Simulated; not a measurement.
# Timings for TlCl2: PBE, PBE0 and more

TlCl2 has 3 atoms, and is taken here with a charge of +1 and with spin multiplicity 3, which need not be its ground state. A run at the PBE0-D4/def2-TZVP level (124 basis functions) needed 10 s, on 4 threads of an Arm Neoverse V2. Every run below took under a minute.

Neighbour distances: Tl–Cl 2.47 Å. Single points, computed with an electronic-structure code. Settings: def2-TZVP (124 functions); unrestricted; no search from other starts; core potential. Hardware for each run: 4 threads of an Arm Neoverse V2.
- PBE-D4 (started from an earlier run): 3.0 s; energy −1092.28724 hartree
- r²SCAN-D4 (started from an earlier run): 8.0 s; energy −1092.63420 hartree
- PBE0-D4: 10 s; energy −1092.30178 hartree

No ratio to PBE-D4 is drawn for r²SCAN-D4 or PBE0-D4, because of different settings or a start from an earlier run.

The PBE0-D4 run was launched with `dft run in.yaml --threads 4 --pin off --events-out ev --progress --plain --max-ram 3916MiB`.

Times are wall-clock times, each measured once on a host shared with other jobs, which makes it rough. The times of the program are those of a development build of December 2026. Results belong to these settings; their convergence is not shown here.
